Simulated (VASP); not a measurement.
# Mg5Sc: results and run times by method

The system is a crystal of composition Mg5Sc. A run at the r²SCAN level (6 atoms, 9×9×8 k mesh) needed 48 min in VASP, with 1 MPI rank on an Intel Xeon (Emerald Rapids).

Cell: 6 atoms, space group R32, edges of 5.479, 5.479 and 6.172 Å, angles of 63.7°, 63.7° and 60°, 22.96 Å³ per atom. Single points with forces and stress, computed with VASP 6.6.1. Settings: a 9×9×8 k mesh; no spin polarisation; symmetry off.
- PBEsol (plane waves to 600 eV with PAW (Mg, Sc_sv)): 18 min with 1 MPI rank on an Intel Xeon; no gap, pressure −0.3 GPa, largest force 0.020 eV/Å
- r²SCAN (plane waves to 660 eV with PAW (Mg, Sc_sv); also fields on a grid): 48 min with 1 MPI rank on an Intel Xeon (Emerald Rapids); no gap, pressure 0.1 GPa, largest force 0.013 eV/Å

No cost ratio is given, since the runs differ in hardware and settings. The time of r²SCAN includes a first step with PBE, which took 14 min.

Each step of the r²SCAN run was launched with `mpirun -np 1 vasp_std > vasp.out`.

Times are wall-clock times, each measured once on a shared host, where other jobs can slow it. The results hold for the settings shown, and need not be converged.
